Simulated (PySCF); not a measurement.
# What CAM-B3LYP and PBE0 cost for C7H13BO2

C7H13BO2 has 23 atoms, and is taken here as neutral and with spin multiplicity 1. An NMR calculation at the PBE0/pcSseg-1 level (235 basis functions) took 39 s in PySCF, on 1 thread of an Arm Neoverse V2. Every run below took under a minute.

Neighbour distances include: B–O 1.36 to 1.37 Å, C–C 1.50 to 1.90 Å, B–C 1.57 Å, O–H 0.96 Å. NMR calculations, run with PySCF 2.14.0 (with in-house routines). Settings: pcSseg-1 (235 functions); density fitting. Each run used 1 thread of an Arm Neoverse V2.

| Method | Mean C shielding (ppm) | Mean H shielding (ppm) | HOMO–LUMO gap (eV) | Wall time | Notes |
| --- | --- | --- | --- | --- | --- |
| CAM-B3LYP | 144.9 | 29.71 | 11.15 | 53 s |  |
| PBE0 | 147.1 | 29.46 | 8.82 | 39 s | continuum solvent, water |

No cost ratio is given, since the runs differ in settings.

Times are wall-clock times, each measured once on a host shared with other jobs, which makes it rough. Results belong to these settings; their convergence is not shown here.
